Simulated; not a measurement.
# The cost of calculations on CoTe

The system is a periodic cell of composition CoTe. A relaxation of cell and atoms at the r²SCAN level (2 atoms, 12×12×12 k mesh) took 4.6 min, on 1 thread of an Arm Neoverse V1.

Starting cell: 2 atoms, edges of 3.682 Å, angles of 60.7°, 17.93 Å³ per atom. Relaxation of cell and atoms, run with an electronic-structure code. Further output: populations. Settings: plane waves to 500 eV with PAW; a 12×12×12 k mesh; spin-polarised. r²SCAN took 4.6 min on 1 thread of an Arm Neoverse V1. Result: relaxed volume 19.31 Å³/atom, no gap, net moment 1.13 μB.

Starting cell: 2 atoms, space group R-3m, edges of 3.488 Å, angles of 65.3°, 16.74 Å³ per atom. Relaxation of cell and atoms, computed with an electronic-structure code. Settings: plane waves to 420 eV with PAW; a 12×12×12 k mesh; no spin polarisation. PBEsol took 43 s on 1 thread of an Intel Xeon Platinum 8488C (Sapphire Rapids). Result: relaxed volume 17.18 Å³/atom, no gap.

The r²SCAN run was launched with `dft run input.yaml --threads 1 --pin off --max-ram 2560MiB --backend cpu --events-out ev --progress --plain --runs-dir out`.

Times are wall-clock times, each measured once on a host shared with other jobs, which makes it rough. The times of the program are those of a development build of December 2026. With spin, its times can include a search for a lower state. Some runs may not have reached the lowest state. The results hold for the settings shown, and need not be converged.
